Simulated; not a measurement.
What HSE06 and B3LYP cost for C6H6F10GeO3

C6H6F10GeO3 has 26 atoms, and is taken here with a charge of +1 and with spin multiplicity 2. A run at the B3LYP-D4/cc-pVTZ-DK level (697 basis functions) took 42 s, on one NVIDIA H100 GPU and 11 threads of an AMD EPYC 7R13 (Zen 3). Every run below took under five minutes.

Neighbour distances include: Ge–F 1.71 Å, Ge–O 1.74 to 1.75 Å, C–F 1.33 to 1.34 Å, C–O 1.40 Å. Single points, run with an electronic-structure code. Hardware for each run: one NVIDIA H100 GPU and 11 threads of an AMD EPYC 7R13 (Zen 3).

Method    Basis                        Energy (hartree)  Wall time  Notes
B3LYP-D4  cc-pVTZ-DK (697 functions)   −3556.66870       42 s       unrestricted
HSE06-D4  def2-mTZVPP (492 functions)  −3531.93085       69 s       restricted open-shell; also forces

No ratio is drawn from the two times, since the runs differ in settings.

The B3LYP-D4/cc-pVTZ-DK run was launched with:
    dft run in.yaml --threads 11 --pin off --events-out ev --progress --plain --max-ram 174080MiB --backend cuda --devices 0, --max-vram 75GiB

Times are wall-clock times, each measured once on a shared host, where other jobs can slow it. The program was a development build of December 2026, and later builds may differ in speed. Unless noted, its times include a search for a lower state from other starts. Results belong to these settings; their convergence is not shown here.
